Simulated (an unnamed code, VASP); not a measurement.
# Sr2SnSe3: PBEsol and r²SCAN

The system is a crystal of composition Sr2SnSe3. A relaxation of cell and atoms at the r²SCAN+rVV10 level (6 atoms, 4×4×4 k mesh) finished in 53 s in the unnamed code, on 2 threads of an AMD EPYC 7R13 (Zen 3).

Starting cell: 6 atoms, space group R-3m, edges of 5.866 Å, angles of 80.7°, 32.45 Å³ per atom. Relaxation of cell and atoms, run with the unnamed code. Settings: plane waves to 500 eV with PAW; a 4×4×4 k mesh; no spin polarisation. r²SCAN+rVV10 took 53 s on 2 threads of an AMD EPYC 7R13 (Zen 3). Result: relaxed volume 33.14 Å³/atom, no gap.

The cell is the same as at the start above. Single point with forces and stress, computed with VASP 6.6.1. Settings: plane waves to 500 eV with PAW (Se, Sn_d, Sr_sv); a 4×4×4 k mesh; no spin polarisation; PBEsol with 1 MPI rank on an Intel Xeon. Result: no gap, pressure 0.1 GPa, largest force 0.044 eV/Å.

The r²SCAN+rVV10 run was launched with `dft run input.yaml --threads 2 --pin off --max-ram 20275MiB --backend cpu --events-out ev --progress --plain --runs-dir out`.

Times are wall-clock times, each measured once on a host shared with other jobs, which makes it rough. The unnamed code was a development build of December 2026, and later builds may differ in speed. Results belong to these settings; their convergence is not shown here.
